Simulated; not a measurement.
# SiH3O at 13 levels of theory: results, times and hardware

SiH3O has 5 atoms, and is taken here as neutral and with spin multiplicity 2. A run at the CCSDT(Q)/cc-pVDZ level (47 basis functions) finished in 30 s, on 1 thread of an Intel Xeon 6975P-C (Granite Rapids).

Neighbour distances: Si–H 1.53 Å, O–H 0.96 to 1.06 Å. No bond of normal length joins H2O and SiH, which come within 2.03 Å. The geometry need not be a minimum. Single points, run with an electronic-structure code. Settings: cc-pVDZ (47 functions). Hardware for each run: 1 thread of an Intel Xeon 6975P-C (Granite Rapids).

| Method | Energy (hartree) | Correlation energy (hartree) | Dipole (D) | Wall time | Notes |
| --- | --- | --- | --- | --- | --- |
| PBE | −366.16256 | – | – | 2.5 s | unrestricted |
| revPBE | −366.31661 | – | – | 2.6 s | unrestricted |
| r²SCAN | −366.32607 | – | 1.89 | 3.9 s | unrestricted; also forces |
| HF | −365.43238 | – | – | 0.66 s | unrestricted |
| B3LYP | −366.41936 | – | – | 2.1 s | unrestricted |
| r²SCANh | −366.32001 | – | – | 3.7 s | unrestricted |
| ωB97M-V | −366.33983 | – | 2.13 | 4.7 s | unrestricted; also forces |
| B2PLYP | −366.20059 | – | – | 1.8 s | 6 frozen orbitals; unrestricted |
| MP2 | −365.70915 | −0.28187 | – | 1.2 s | 6 frozen orbitals; restricted open-shell |
| RPA@PBE | −365.88809 | −0.48140 | – | 3.9 s | 6 frozen orbitals; unrestricted |
| MRCISD+Q(3,3) | −365.74419 | – | – | 2.0 s | frozen core; restricted open-shell |
| CCSD(T) | −365.74690 | −0.31452 | – | 7.5 s | 6 frozen orbitals; unrestricted; also forces |
| CCSDT(Q) | −365.74838 | −0.31600 | – | 30 s | 6 frozen orbitals; unrestricted |

No ratio to PBE is drawn for the higher levels, because of different settings or searches for a lower state. CCSDT(Q) lies 1.48 millihartree below CCSD(T).

The CCSDT(Q) run was launched with `dft run in.yaml --threads 1 --pin off --events-out ev --progress --plain --max-ram 2393MiB`.

Times are wall-clock times, each measured once on a host shared with other jobs, which makes it rough. The program was a development build of December 2026, and later builds may differ in speed. Unless noted, its times include a search for a lower state from other starts. The results hold for the settings shown, and need not be converged.
